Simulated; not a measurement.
# Timings for Be7O8: PBE, CCSD(T) and more

Be7O8 has 15 atoms, and is taken here as neutral and with spin multiplicity 1. A run at the CCSD(T)/def2-SVP level (175 basis functions) needed 5.5 min, on 4 threads of an Arm Neoverse V2, building on an earlier run.

Neighbour distances: O–O 1.55 Å, Be–O 1.43 to 1.67 Å, Be–Be 2.22 to 2.36 Å. Single points, run with an electronic-structure code. Settings: no search from other starts. Each run used 4 threads of an Arm Neoverse V2.

| Method | Basis | Energy (hartree) | Correlation energy (hartree) | HOMO–LUMO gap (eV) | Wall time | Notes |
| --- | --- | --- | --- | --- | --- | --- |
| PBE-D4 | def2-SVP (175 functions) | −704.44658 | – | 2.95 | 4.2 s | started from an earlier run |
| r²SCAN-D4 | def2-TZVP (381 functions) | −705.79544 | – | 3.54 | 17 s | started from an earlier run |
| HF | 6-31G (135 functions) | −701.98867 | – | 14.26 | 1.4 s |  |
| B3LYP-D4 | 6-31G (135 functions) | −705.78072 | – | 5.17 | 4.1 s |  |
| PBE0-D4 | def2-SVP (175 functions) | −704.44550 | – | 5.95 | 5.5 s | started from an earlier run |
| CCSD(T) | def2-SVP (175 functions) | −703.28212 | −1.74701 | – | 5.5 min | 8 frozen orbitals; started from an earlier run |

At the same numerical settings on the same kind of machine, B3LYP-D4/6-31G took about 3.0 times as long as HF/6-31G. No ratio to HF/6-31G is drawn for PBE0-D4/def2-SVP or CCSD(T)/def2-SVP, since the runs differ in settings.

The CCSD(T)/def2-SVP run was launched with `dft run in.yaml --threads 4 --pin off --events-out ev --progress --plain --max-ram 6963MiB`.

Each time is the wall time of a single run on a host shared with other jobs, which makes it rough. The program was a development build of December 2026, and later builds may differ in speed. Results belong to these settings; their convergence is not shown here.
